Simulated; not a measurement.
# What HF and r²SCAN cost for C4H6FNa

C4H6FNa has 12 atoms, and is taken here as neutral and with spin multiplicity 1. A run at the r²SCAN-D4/def2-SVP level (115 basis functions) needed 2.2 s, on 2 threads of an Arm Neoverse V2. Every run below took under ten seconds.

Neighbour distances: Na–F 1.73 Å, Na–C 2.39 to 2.87 Å, C–C 1.31 to 1.52 Å, C–H 1.08 Å. Single points, run with an electronic-structure code. Hardware for each run: 2 threads of an Arm Neoverse V2.

| Method | Basis | Energy (hartree) | Wall time | Notes |
| --- | --- | --- | --- | --- |
| r²SCAN-D4 | def2-SVP (115 functions) | −417.70518 | 2.2 s | no search from other starts |
| HF | STO-3G (40 functions) | −410.85016 | 0.16 s |  |

No ratio is drawn from the two times, since the runs differ in settings.

The r²SCAN-D4/def2-SVP run was launched with `dft run input.yaml --threads 2 --pin off --max-ram 4350MiB --events-out events.jsonl --progress --plain --runs-dir runs`.

Times are wall-clock times, each measured once on a shared host, where other jobs can slow it. The times of the program are those of a development build of December 2026. Unless noted, its times include a search for a lower state from other starts. Results belong to these settings; their convergence is not shown here.
